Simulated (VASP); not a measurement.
What PBEsol and HSE06 cost for K8Mg3Zn5F24

The system is a periodic cell of composition K8Mg3Zn5F24. A run at the HSE06 level (40 atoms, 1×1×1 k mesh) finished in 19 min in VASP, with 1 MPI rank on an Intel Xeon Platinum 8481C (Sapphire Rapids).

Cell: 40 atoms, edges of 8.062 Å, angles of 90°, 13.10 Å³ per atom. Single points with forces and stress, run with VASP 6.6.1. Settings: plane waves to 520 eV with PAW (F, K_sv, Mg, Zn); no spin polarisation.

Method  k mesh         Gap (eV)  Pressure (GPa)  Largest force (eV/Å)  Wall time  Hardware                                                 Notes
PBEsol  1×1×1 shifted  5.29      0.1             0.081                 13 min     1 MPI rank, AMD EPYC 7R43 (Zen 3)                        symmetry off
HSE06   1×1×1          6.81      1.4             0.165                 19 min     1 MPI rank, Intel Xeon Platinum 8481C (Sapphire Rapids)  PRECFOCK = Fast

No cost ratio is given, since the runs differ in hardware and settings. The time of HSE06 includes a first step with PBE, which took 2.6 min.

Each step of the HSE06 run was launched with:
    mpirun -np 1 vasp_gam > vasp.out

Each time is the wall time of a single run on a host shared with other jobs, which makes it rough. Gaps are read on the k mesh, which can miss the band edges. The 1×1×1 mesh is coarse, and a denser one would cost more. The results hold for the settings shown, and need not be converged.
